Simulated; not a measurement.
# Timings for C5H9FS: HF and r²SCAN

C5H9FS (SMILES CSC(F)C1CC1) has 16 atoms, and is taken here as neutral and with spin multiplicity 1. A run at the r²SCAN-D4/def2-SVP level (147 basis functions) took 2.0 s, on 4 threads of an Arm Neoverse V1. Every run below took under ten seconds.

Neighbour distances: C–S 1.82 to 1.83 Å, C–F 1.38 Å, C–C 1.50 Å, C–H 1.08 to 1.09 Å. Single points, computed with an electronic-structure code. Each one ran with 4 threads of an Arm Neoverse V1.

| Method | Basis | Energy (hartree) | Wall time | Notes |
| --- | --- | --- | --- | --- |
| r²SCAN-D4 | def2-SVP (147 functions) | −693.41089 | 2.0 s | no search from other starts |
| HF | STO-3G (48 functions) | −683.45340 | 0.20 s |  |

No cost ratio is given, since the runs differ in settings.

The r²SCAN-D4/def2-SVP run was launched with `dft run input.yaml --threads 4 --pin off --max-ram 7830MiB --events-out events.jsonl --progress --plain --runs-dir runs`.

Times are wall-clock times, each measured once on a shared host, where other jobs can slow it. The program was a development build of December 2026, and later builds may differ in speed. Unless noted, its times include a search for a lower state from other starts. The results hold for the settings shown, and need not be converged.
